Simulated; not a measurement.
# What PBE and HSE06 cost for MgH4O2Cl2

The system is a crystal of composition MgH4O2Cl2. A run at the HSE06 level (9 atoms, 4×4×4 k mesh) finished in 20 s, on one NVIDIA H100 GPU and 2 threads of an AMD EPYC 7R13 (Zen 3). Every run below took under a minute.

Cell: 9 atoms, space group C2/m, edges of 5.558, 5.558 and 3.625 Å, angles of 95.3°, 95.3° and 99.2°, 12.16 Å³ per atom. Single points with forces, stress and bands on a path, computed with an electronic-structure code. Settings: no spin polarisation.
- PBE (plane waves to 420 eV with PAW; 6×6×8 mesh): 6.1 s on 2 threads of an AMD EPYC 7R13 (Zen 3); gap 5.46 eV, pressure 2.9 GPa, largest force 0.410 eV/Å
- r²SCAN (plane waves to 500 eV with PAW; 6×6×8 mesh): 12 s on 2 threads of an AMD EPYC 7R13 (Zen 3); gap 6.18 eV, pressure 0.6 GPa, largest force 0.047 eV/Å
- HSE06 (plane waves to 420 eV with PAW; 4×4×4 mesh): 20 s on one NVIDIA H100 GPU and 2 threads of an AMD EPYC 7R13 (Zen 3); gap 6.96 eV, pressure 0.9 GPa, largest force 0.210 eV/Å
- PBE0 (plane waves to 420 eV with PAW; 4×4×4 mesh; also fields on a grid): 21 s on one NVIDIA H100 GPU and 2 threads of an AMD EPYC 7R13 (Zen 3); gap 7.70 eV, pressure 0.9 GPa, largest force 0.216 eV/Å

No ratio to PBE is drawn for r²SCAN, HSE06 or PBE0, since the runs differ in hardware or settings.

Starting cell: 9 atoms, space group C2/m, edges of 5.604, 5.604 and 3.661 Å, angles of 96.6°, 96.6° and 98.2°, 12.45 Å³ per atom. Relaxation of cell and atoms, run with an electronic-structure code. Settings: plane waves to 500 eV with PAW; a 4×4×6 k mesh; no spin polarisation. r²SCAN+rVV10 took 54 s on 2 threads of an AMD EPYC 7R13 (Zen 3). Result: relaxed volume 12.16 Å³/atom, gap 6.09 eV.

The r²SCAN+rVV10 run was launched with `dft run input.yaml --threads 2 --pin off --max-ram 20275MiB --backend cpu --events-out ev --progress --plain --runs-dir out`.

Each time is the wall time of a single run on a host shared with other jobs, which makes it rough. Other jobs may have used the GPU too. The program was a development build of December 2026, and later builds may differ in speed. Gaps are read on the k mesh, which can miss the band edges. The results hold for the settings shown, and need not be converged.
